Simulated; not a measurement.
# How long does HSE06 take for Sr2SiS4?

The system is a crystal of composition Sr2SiS4. A run at the HSE06 level (14 atoms, 2×2×2 k mesh) finished in 30 s, on one NVIDIA H100 GPU and 2 threads of an AMD EPYC 7R13 (Zen 3). Every run below took under a minute.

Cell: 14 atoms, space group P2_1/m, edges of 6.602, 6.659 and 8.259 Å, angles of 90°, 108.2° and 90°, 24.64 Å³ per atom. Single points with forces, stress and bands on a path, computed with an electronic-structure code. Settings: no spin polarisation. Each run used one NVIDIA H100 GPU and 2 threads of an AMD EPYC 7R13 (Zen 3).

| Method | Basis | k mesh | Gap (eV) | Pressure (GPa) | Largest force (eV/Å) | Wall time | Notes |
| --- | --- | --- | --- | --- | --- | --- | --- |
| PBE | PAW, 420 eV | 4×4×4 | 2.96 | 1.0 | 0.217 | 11 s |  |
| r²SCAN | PAW, 500 eV | 4×4×4 | 3.40 | 0.0 | 0.005 | 30 s |  |
| HSE06 | PAW, 420 eV | 2×2×2 | 3.96 | 0.0 | 0.114 | 30 s | also fields on a grid |
| PBE0 | PAW, 420 eV | 2×2×2 | 4.69 | −0.1 | 0.123 | 42 s | also fields on a grid |

No ratio to PBE is drawn for r²SCAN, HSE06 or PBE0, since the runs differ in settings.

Starting cell: 14 atoms, space group P2_1/m, edges of 6.649, 6.694 and 8.289 Å, angles of 90°, 108° and 90°, 25.06 Å³ per atom. Relaxation of cell and atoms, run with an electronic-structure code. Further output: fields on a grid. Settings: plane waves to 500 eV with PAW; a 4×4×4 k mesh; no spin polarisation. r²SCAN took 26 s on one NVIDIA H100 GPU and 2 threads of an AMD EPYC 7R13 (Zen 3). Result: relaxed volume 24.64 Å³/atom, gap 3.40 eV.

Times are wall-clock times, each measured once on a host shared with other jobs, which makes it rough. Other jobs may have used the GPU too. The program was a development build of December 2026, and later builds may differ in speed. Gaps are read on the k mesh, which can miss the band edges. Results belong to these settings; their convergence is not shown here.
